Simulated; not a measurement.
CH3FMg2O at 4 levels of theory: results, times and hardware

CH3FMg2O (SMILES C[O+]1[Mg][Mg-]1[F]) has 8 atoms, and is taken here as neutral and with spin multiplicity 1. A run at the CCSD(T)/def2-SVP level (93 basis functions) needed 25 s, on 1 thread of an Arm Neoverse V1. Every run below took under a minute.

Neighbour distances include: Mg–Mg 2.81 Å, Mg–F 1.78 Å, Mg–O 1.97 to 2.01 Å, C–O 1.43 Å. Single points, computed with an electronic-structure code. Hardware for each run: 1 thread of an Arm Neoverse V1.

Method   Basis                       Energy (hartree)  Correlation energy (hartree)  HOMO–LUMO gap (eV)  Dipole (D)  Wall time  Notes
PBE0     def2-TZVPD (214 functions)  −614.89587        –                             3.15                4.63        15 s       also forces
MP2      def2-TZVPP (199 functions)  −614.39397        −1.06909                      –                   –           10 s       5 frozen orbitals
CCSD(T)  def2-SVP (93 functions)     −613.56875        −0.64031                      –                   –           25 s       5 frozen orbitals

No ratio to PBE0/def2-TZVPD is drawn for MP2/def2-TZVPP or CCSD(T)/def2-SVP, since the runs differ in settings.

Another geometry was used too. Neighbour distances include: Mg–Mg 2.47 Å, Mg–F 1.70 Å, Mg–O 1.80 to 1.93 Å, C–O 1.41 Å. Single point, computed with an electronic-structure code. Settings: def2-SVP (93 functions); no search from other starts. r²SCAN-D4 took 3.9 s on 1 thread of an Arm Neoverse V1. Result: energy −614.76159 hartree.

The CCSD(T)/def2-SVP run was launched with:
    dft run input.yaml --threads 1 --pin off --max-ram 2610MiB --events-out events.jsonl --progress --plain --runs-dir runs

Each time is the wall time of a single run on a shared host, where other jobs can slow it. The program was a development build of December 2026, and later builds may differ in speed. Unless noted, its times include a search for a lower state from other starts. Results belong to these settings; their convergence is not shown here.
